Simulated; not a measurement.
# How long does r²SCAN take for CHBClF3?

CHBClF3 (SMILES FBF.F[C]Cl) has 7 atoms, and is taken here as neutral and with spin multiplicity 1. A run at the r²SCAN-D4/def2-SVP level (93 basis functions) finished in 2.6 s, on 1 thread of an Arm Neoverse V1. Every run below took under ten seconds.

Neighbour distances: C–Cl 1.66 Å, C–F 1.31 Å, B–F 1.31 Å, B–H 1.17 Å. No bond of normal length joins CClF and BHF2, which come within 2.71 Å. Single points, computed with an electronic-structure code. Each run used 1 thread of an Arm Neoverse V1.
- r²SCAN-D4 (def2-SVP, 93 functions; no search from other starts): 2.6 s; energy −822.66123 hartree
- HF (STO-3G, 35 functions): 0.22 s; energy −811.03546 hartree

No ratio is drawn from the two times, since the runs differ in settings.

The r²SCAN-D4/def2-SVP run was launched with `dft run input.yaml --threads 1 --pin off --max-ram 2610MiB --events-out events.jsonl --progress --plain --runs-dir runs`.

Times are wall-clock times, each measured once on a shared host, where other jobs can slow it. The program was a development build of December 2026, and later builds may differ in speed. Unless noted, its times include a search for a lower state from other starts. Results belong to these settings; their convergence is not shown here.
